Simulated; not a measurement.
# BeY32N32: results and run times by method

The system is a supercell of composition BeY32N32 with a charge of +2 per cell. A run at the HSE06 level (65 atoms, 1×1×1 shifted k mesh) took 15 s, on one NVIDIA GB200 GPU and 8 threads of an Arm Neoverse V2.

Cell: 65 atoms, edges of 9.713 Å, angles of 90°, 14.10 Å³ per atom. Single point with forces, populations and analysis of states, computed with an electronic-structure code. Settings: plane waves to 420 eV with PAW; a 1×1×1 shifted k mesh; no spin polarisation; symmetry off. HSE06 took 15 s on one NVIDIA GB200 GPU and 8 threads of an Arm Neoverse V2. Result: gap 2.49 eV, largest force 0.094 eV/Å.

Starting cell: 65 atoms, edges of 9.713 Å, angles of 90°, 14.10 Å³ per atom. Its atoms' positions may differ from those above. Relaxation of the atoms, run with an electronic-structure code. Further output: populations. Settings: plane waves to 420 eV with PAW; a 1×1×1 shifted k mesh; no spin polarisation; symmetry off. PBEsol took 5.1 s on one NVIDIA GB200 GPU and 8 threads of an Arm Neoverse V2. Result: gap 1.43 eV.

The HSE06 run was launched with `dft run in.yaml --threads 8 --pin off --max-ram 118750MiB --runs-dir r --events-out ev --progress --plain --backend cuda --devices 0, --max-vram 170GiB`.

Each time is the wall time of a single run on a shared host, where other jobs can slow it. Other jobs may have used the GPU too. The program was a development build of December 2026, and later builds may differ in speed. Gaps lie between the cell's highest filled and lowest empty level on the k mesh. The results hold for the settings shown, and need not be converged.
